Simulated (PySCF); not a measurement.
# The cost of calculations on C7H12O

C7H12O (SMILES C=C1CCC1(C)OC) has 20 atoms, and is taken here as neutral and with spin multiplicity 1. A TDDFT calculation at the PBE0/def2-SVPD level (259 basis functions) needed 55 s in PySCF, on 1 thread of an Arm Neoverse V2. Every run below took under a minute.

Neighbour distances: C–O 1.40 to 1.42 Å, C–C 1.32 to 1.55 Å, C–H 1.08 to 1.10 Å. TDDFT calculations with polarisability, computed with PySCF 2.14.0 (with in-house routines). Settings: density fitting. Each run used 1 thread of an Arm Neoverse V2.

| Method | Basis | Lowest singlet excitation (eV) | HOMO–LUMO gap (eV) | Wall time | Notes |
| --- | --- | --- | --- | --- | --- |
| revPBE | 3-21G (96 functions) | 4.72 | 4.56 | 22 s | 3 singlets and 5 triplets; Tamm–Dancoff |
| PBE0 | def2-SVPD (259 functions) | 5.78 | 7.11 | 55 s | 6 singlets and 2 triplets |

No ratio is drawn from the two times, since the runs differ in settings.

Times are wall-clock times, each measured once on a shared host, where other jobs can slow it. Results belong to these settings; their convergence is not shown here.
